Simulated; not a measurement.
The cost of calculations on C2HBrFNO

C2HBrFNO (SMILES N#CC(O)(F)Br) has 7 atoms, and is taken here as neutral and with spin multiplicity 1. A run at the CCSD(T)/def2-TZVPP level (217 basis functions) needed 3.2 min, on 4 threads of an Arm Neoverse V1.

Neighbour distances include: C–Br 1.97 Å, C–F 1.35 Å, C–O 1.34 Å, C–N 1.15 Å. Single points, computed with an electronic-structure code. Each one ran with 4 threads of an Arm Neoverse V1.

Method     Basis                       Energy (hartree)  Correlation energy (hartree)  HOMO–LUMO gap (eV)  Dipole (D)  Wall time  Notes
LDA        def2-TZVPP (217 functions)  −2875.03620       –                             4.88                –           1.1 s
revPBE-D4  def2-TZVPP (217 functions)  −2880.59061       –                             4.99                –           1.9 s
B97M-V     def2-TZVPP (217 functions)  −2880.35259       –                             5.70                –           7.0 s
r²SCAN-D4  def2-TZVPP (217 functions)  −2880.71955       –                             5.46                3.53        4.4 s      also forces
HSE06-D4   def2-TZVPP (217 functions)  −2880.25175       –                             6.54                –           3.1 s
PBE0-D4    def2-TZVPP (217 functions)  −2880.26111       –                             7.32                –           2.8 s
ωB97X-V    def2-TZVPP (217 functions)  −2880.54610       –                             12.01               –           7.5 s
B2PLYP     def2-TZVPP (217 functions)  −2880.29903       –                             –                   –           5.5 s      14 frozen orbitals
MP2        def2-QZVPP (404 functions)  −2879.28894       −1.65012                      –                   –           21 s       14 frozen orbitals
RPA@PBE    def2-TZVPP (217 functions)  −2879.38024       −1.87790                      –                   –           5.0 s      14 frozen orbitals
CCSD(T)    def2-TZVPP (217 functions)  −2878.89007       −1.31323                      –                   –           3.2 min    14 frozen orbitals

On like hardware and at like settings, B2PLYP/def2-TZVPP took about 4.8 times as long as LDA/def2-TZVPP, RPA@PBE/def2-TZVPP about 4.3 times and CCSD(T)/def2-TZVPP about 170 times. No ratio to LDA/def2-TZVPP is drawn for r²SCAN-D4/def2-TZVPP or MP2/def2-QZVPP, since the runs differ in settings.

The CCSD(T)/def2-TZVPP run was launched with:
    dft run in.yaml --threads 4 --pin off --events-out ev --progress --plain --max-ram 10444MiB

Each time is the wall time of a single run on a host shared with other jobs, which makes it rough. The times of the program are those of a development build of December 2026. Unless noted, its times include a search for a lower state from other starts. The results hold for the settings shown, and need not be converged.
